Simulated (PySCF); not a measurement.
C6H6FNO2: results and run times by method

C6H6FNO2 (SMILES N#CC1(F)OCC12COC2) has 16 atoms, and is taken here as neutral and with spin multiplicity 1. An NMR calculation at the B3LYP/pcSseg-1 level (200 basis functions) took 66 s in PySCF, on 1 thread of an Intel Xeon Platinum 8259CL (Cascade Lake).

Neighbour distances include: C–F 1.38 Å, C–O 1.40 to 1.44 Å, C–N 1.14 Å, C–C 1.46 to 1.55 Å. NMR calculations with field gradients, run with PySCF 2.14.0 (with in-house routines). Settings: pcSseg-1 (200 functions); density fitting.

Method  Mean C shielding (ppm)  Mean H shielding (ppm)  HOMO–LUMO gap (eV)  Wall time  Hardware                                             Notes
B3LYP   93.9                    26.74                   6.76                66 s       1 thread, Intel Xeon Platinum 8259CL (Cascade Lake)  continuum solvent, benzene
PBE0    101.0                   26.77                   7.39                43 s       1 thread, Intel Xeon Platinum 8375C (Ice Lake)       also fields on a grid

No cost ratio is given, since the runs differ in hardware and settings.

Each time is the wall time of a single run on a host shared with other jobs, which makes it rough. Results belong to these settings; their convergence is not shown here.
